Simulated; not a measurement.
# Ag2F: results and run times by method

Ag2F has 3 atoms, and is taken here with a charge of +1 and with spin multiplicity 1. A run at the CCSD(T)/def2-TZVPP level (143 basis functions) finished in 13 s, on 4 threads of an Intel Xeon Platinum 8259CL (Cascade Lake), building on an earlier run.

Neighbour distances: Ag–F 2.09 Å. Single points, run with an electronic-structure code. Settings: no search from other starts; core potential; started from an earlier run. Hardware for each run: 4 threads of an Intel Xeon Platinum 8259CL (Cascade Lake).

| Method | Basis | Energy (hartree) | Correlation energy (hartree) | HOMO–LUMO gap (eV) | Wall time | Notes |
| --- | --- | --- | --- | --- | --- | --- |
| LDA | def2-TZVP (111 functions) | −392.45621 | – | 2.78 | 0.45 s |  |
| revPBE-D4 | def2-TZVP (111 functions) | −393.71900 | – | 2.84 | 0.65 s |  |
| r²SCAN-D4 | def2-TZVP (111 functions) | −393.68608 | – | 3.34 | 1.3 s |  |
| CAM-B3LYP-D4 | def2-TZVP (111 functions) | −393.55266 | – | 7.85 | 1.0 s |  |
| r²SCAN0-D4 | def2-TZVP (111 functions) | −393.60329 | – | 5.83 | 1.4 s |  |
| ωB97X-V | def2-TZVP (111 functions) | −393.55550 | – | 10.06 | 2.5 s |  |
| MP2 | def2-TZVP (111 functions) | −392.71462 | −1.15521 | – | 0.75 s | 1 frozen orbital |
| RPA@PBE | def2-TZVP (111 functions) | −393.04948 | −1.54224 | – | 1.4 s | 1 frozen orbital |
| CCSD(T) | def2-TZVPP (143 functions) | −393.07820 | −1.51691 | – | 13 s | 1 frozen orbital |

No ratio to LDA/def2-TZVP is drawn for the higher levels, because of different settings or a start from an earlier run.

The CCSD(T)/def2-TZVPP run was launched with `dft run in.yaml --threads 4 --pin off --events-out ev --progress --plain --max-ram 3916MiB`.

Each time is the wall time of a single run on a shared host, where other jobs can slow it. The program was a development build of December 2026, and later builds may differ in speed. The results hold for the settings shown, and need not be converged.
